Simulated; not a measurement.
# How long does PBE0 take for TiNH4F3?

TiNH4F3 has 9 atoms, and is taken here as neutral and with spin multiplicity 1. A geometry optimisation at the PBE0-D4/def2-SVP level (107 basis functions) took 21 s, on 2 threads of an Intel Xeon 6975P-C (Granite Rapids). Every run below took under a minute.

Neighbour distances at the start: Ti–F 1.72 to 1.73 Å, Ti–H 1.69 Å, N–H 1.02 to 1.04 Å. No bond of normal length joins TiHF3 and NH3, which come within 1.87 Å. Geometry optimisation, run with an electronic-structure code. Settings: def2-SVP (107 functions). PBE0-D4 took 21 s on 2 threads of an Intel Xeon 6975P-C (Granite Rapids). Result: energy −1205.43954 hartree, dipole 5.48 D.

Neighbour distances at the start: Ti–F 1.77 Å, Ti–H 1.70 Å, N–H 1.02 to 1.04 Å. No bond of normal length joins TiHF3 and NH3, which come within 1.87 Å. Geometry optimisation, run with an electronic-structure code. Settings: def2-mTZVP (121 functions). PBE took 13 s on 4 threads of an Arm Neoverse V2. Result: energy −1205.96839 hartree, dipole 5.46 D.

The PBE0-D4/def2-SVP run was launched with `dft run input.yaml --threads 2 --pin off --max-ram 3072MiB --backend cpu --events-out ev --progress --plain --runs-dir out`.

Each time is the wall time of a single run on a host shared with other jobs, which makes it rough. The times of the program are those of a development build of December 2026. Unless noted, its times include a search for a lower state from other starts. Results belong to these settings; their convergence is not shown here.
